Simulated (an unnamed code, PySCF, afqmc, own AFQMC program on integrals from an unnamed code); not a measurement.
# AlCl: results and run times by method

AlCl (SMILES [Al][Cl]) has 2 atoms, and is taken here as neutral and with spin multiplicity 1.

Neighbour distances: Al–Cl 2.13 Å. Single points, run with the unnamed code.

| Method | Basis | Energy (hartree) | Correlation energy (hartree) | HOMO–LUMO gap (eV) | Wall time | Hardware | Notes |
| --- | --- | --- | --- | --- | --- | --- | --- |
| PBE | aug-cc-pVTZ (100 functions) | −702.38707 | – | 3.68 | 3.6 s | 1 thread, AMD EPYC 7R13 (Zen 3) |  |
| revPBE | aug-cc-pVTZ (100 functions) | −702.57478 | – | 3.68 | 3.3 s | 1 thread, AMD EPYC 7R13 (Zen 3) |  |
| r²SCAN | aug-cc-pVTZ (100 functions) | −702.64926 | – | 3.98 | 6.6 s | 1 thread, AMD EPYC 7R13 (Zen 3) |  |
| HF | aug-cc-pVTZ (100 functions) | −701.51113 | – | 9.46 | 2.1 s | 1 thread, AMD EPYC 7R13 (Zen 3) |  |
| B3LYP | aug-cc-pVTZ (100 functions) | −702.75042 | – | 5.00 | 5.1 s | 1 thread, AMD EPYC 7R13 (Zen 3) |  |
| PBE0 | aug-cc-pVTZ (100 functions) | −702.44626 | – | 5.31 | 4.2 s | 1 thread, AMD EPYC 7R13 (Zen 3) |  |
| ωB97M-V | aug-cc-pVTZ (100 functions) | −702.68310 | – | 8.84 | 18 s | 1 thread, AMD EPYC 7R13 (Zen 3) |  |
| B2PLYP | aug-cc-pVTZ (100 functions) | −702.47209 | – | – | 6.0 s | 1 thread, AMD EPYC 7R13 (Zen 3) | 10 frozen orbitals |
| MP2 | aug-cc-pVTZ (100 functions) | −701.75731 | −0.24618 | – | 2.6 s | 1 thread, AMD EPYC 7R13 (Zen 3) | 10 frozen orbitals |
| RPA@PBE | aug-cc-pVTZ (100 functions) | −701.92291 | −0.42862 | – | 5.1 s | 1 thread, AMD EPYC 7R13 (Zen 3) | 10 frozen orbitals |
| MRCISD+Q(2,2) | def2-SVP (36 functions) | −701.45733 | – | – | 0.68 s | 1 thread, Arm Neoverse V1 |  |
| CCSD(T) | aug-cc-pVTZ (100 functions) | −701.79427 | −0.28314 | – | 5.7 s | 1 thread, AMD EPYC 7R13 (Zen 3) | 10 frozen orbitals |
| CCSDT | STO-3G (18 functions) | −693.69515 | −0.03854 | – | 0.40 s | 1 thread, Arm Neoverse N1 | 10 frozen orbitals |
| CCSDT(Q) | STO-3G (18 functions) | −693.69520 | −0.03859 | – | 0.61 s | 1 thread, Arm Neoverse N1 | 10 frozen orbitals |
| CCSDTQ | STO-3G (18 functions) | −693.69520 | −0.03859 | – | 3.3 s | 1 thread, Arm Neoverse N1 | 10 frozen orbitals |
| full CI | STO-3G (18 functions) | −693.69520 | – | – | 0.28 s | 1 thread, Arm Neoverse N1 | 10 frozen orbitals |

On like hardware and at like settings, B2PLYP/aug-cc-pVTZ took about 1.8 times as long as revPBE/aug-cc-pVTZ, MP2/aug-cc-pVTZ about 0.79 times and RPA@PBE/aug-cc-pVTZ about 1.5 times. A ratio under one can come from fewer iterations or a quieter host. No ratio to revPBE/aug-cc-pVTZ is drawn for some of the others, since the runs differ in hardware or settings. MP2/aug-cc-pVTZ gives 87 % of the correlation energy of CCSD(T)/aug-cc-pVTZ.

Another geometry was used too. Neighbour distances: Al–Cl 2.28 Å. Single points, run with PySCF 2.14.0. Each run used 1 thread of an Intel Xeon at 2.5 GHz (Skylake/Cascade Lake).

| Method | Basis | Energy (hartree) | Correlation energy (hartree) | HOMO–LUMO gap (eV) | Notes |
| --- | --- | --- | --- | --- | --- |
| G₀W₀@OLYP | cc-pV(T+d)Z (78 functions) | – | – | 9.06 | density fitting with cc-pvqz-jkfit |
| CCSD(T) | ccECP-aug-cc-pVDZ (44 functions) | −16.94632 | −0.23039 | – | core potential |

The GW gap is that between quasiparticle levels.

Neighbour distances at the start: Al–Cl 2.15 Å. Geometry optimisations, computed with the unnamed code.

| Method | Basis | Energy (hartree) | Correlation energy (hartree) | Dipole (D) | Wall time | Hardware | Notes |
| --- | --- | --- | --- | --- | --- | --- | --- |
| PBE-D4 | def2-TZVPP (84 functions) | −702.38074 | – | 1.51 | 4.1 s | 2 threads, Arm Neoverse N1 |  |
| r²SCAN-D4 | def2-TZVPP (84 functions) | −702.63989 | – | 1.34 | 6.9 s | 2 threads, Arm Neoverse N1 |  |
| B3LYP-D4 | def2-TZVPP (84 functions) | −702.74440 | – | 1.68 | 4.2 s | 2 threads, Arm Neoverse N1 |  |
| B2PLYP | def2-TZVPP (84 functions) | −702.45965 | – | – | 11 s | 2 threads, Arm Neoverse N1 | 10 frozen orbitals |
| MP2 | def2-TZVPP (84 functions) | −701.74035 | −0.24171 | – | 7.9 s | 1 thread, Arm Neoverse N1 | 10 frozen orbitals |
| CCSD(T) | cc-pV(T+d)Z | −701.79120 | −0.27934 | – | 9.4 s | 2 threads, Intel Xeon at 2.7 GHz | 10 frozen orbitals |

No ratio to PBE-D4/def2-TZVPP is drawn for the higher levels, because of different hardware or settings or possibly different numbers of steps.

Neighbour distances: Al–Cl 2.15 Å. Single point, run with afqmc (an in-house AFQMC program). Settings: def2-TZVP (74 functions); 10 correlated electrons; integrals made beforehand. AFQMC/CISD (phaseless, with the CISD trial state; statistical error 0.16 millihartree) result: energy −701.77538 hartree.

The AFQMC/CISD/def2-TZVP run was launched with `afqmc ham --method phaseless --trial cisd --walkers 4000 --populations 20 --least-time 60 --time-step 0.005 --steps-per-block 50 --equilibration-blocks 28 --max-blocks 4000 --target-error 0.00019 --factor-cut 1e-05 --seed 2530 --release-times 0.24,0.51,0.99,1.62,2.4 --release-step 0.03 --release-every 3 --taylor-order 6`.

Times are wall-clock times, each measured once on a shared host, where other jobs can slow it. The times of the unnamed code are those of a development build of December 2026. Unless noted, its times include a search for a lower state from other starts. Results belong to these settings; their convergence is not shown here.
